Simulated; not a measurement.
# How long does r²SCAN take for CH2BrO?

CH2BrO has 5 atoms, and is taken here with a charge of +1 and with spin multiplicity 1. A run at the r²SCAN-D4/def2-SVP level (70 basis functions) took 2.5 s, on 1 thread of an Intel Xeon at 2.5 GHz (Skylake/Cascade Lake). Every run below took under ten seconds.

Neighbour distances: O–Br 1.77 Å, C–Br 1.93 Å, C–O 1.36 Å, C–H 1.10 Å. Single points, run with an electronic-structure code. Each run used 1 thread of an Intel Xeon at 2.5 GHz (Skylake/Cascade Lake).

| Method | Basis | Energy (hartree) | Wall time | Notes |
| --- | --- | --- | --- | --- |
| r²SCAN-D4 | def2-SVP (70 functions) | −2687.76488 | 2.5 s | no search from other starts |
| HF | STO-3G (30 functions) | −2656.71917 | 0.48 s |  |

No cost ratio is given, since the runs differ in settings.

The r²SCAN-D4/def2-SVP run was launched with `dft run input.yaml --threads 1 --pin off --max-ram 2610MiB --events-out events.jsonl --progress --plain --runs-dir runs`.

Times are wall-clock times, each measured once on a host shared with other jobs, which makes it rough. The program was a development build of December 2026, and later builds may differ in speed. Unless noted, its times include a search for a lower state from other starts. Results belong to these settings; their convergence is not shown here.
